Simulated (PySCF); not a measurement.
# C7H9F2P: results and run times by method

C7H9F2P (SMILES Cc1c(F)c(C)p(C)c1F) has 19 atoms, and is taken here as neutral and with spin multiplicity 1. An NMR calculation at the PBE0/pcSseg-1 level (222 basis functions) took 42 s in PySCF, on 1 thread of an Arm Neoverse V2. Every run below took under a minute.

Neighbour distances: C–P 1.82 to 1.85 Å, C–F 1.33 Å, C–C 1.35 to 1.49 Å, C–H 1.10 Å. NMR calculations, computed with PySCF 2.14.0 (with in-house routines). Settings: pcSseg-1 (222 functions); density fitting. Each one ran with 1 thread of an Arm Neoverse V2.

| Method | Mean C shielding (ppm) | Mean H shielding (ppm) | HOMO–LUMO gap (eV) | Wall time | Notes |
| --- | --- | --- | --- | --- | --- |
| CAM-B3LYP | 93.2 | 29.60 | 7.61 | 57 s |  |
| PBE0 | 97.0 | 29.40 | 5.29 | 42 s | continuum solvent, tetrahydrofuran |

No ratio is drawn from the two times, since the runs differ in settings.

Each time is the wall time of a single run on a host shared with other jobs, which makes it rough. The results hold for the settings shown, and need not be converged.
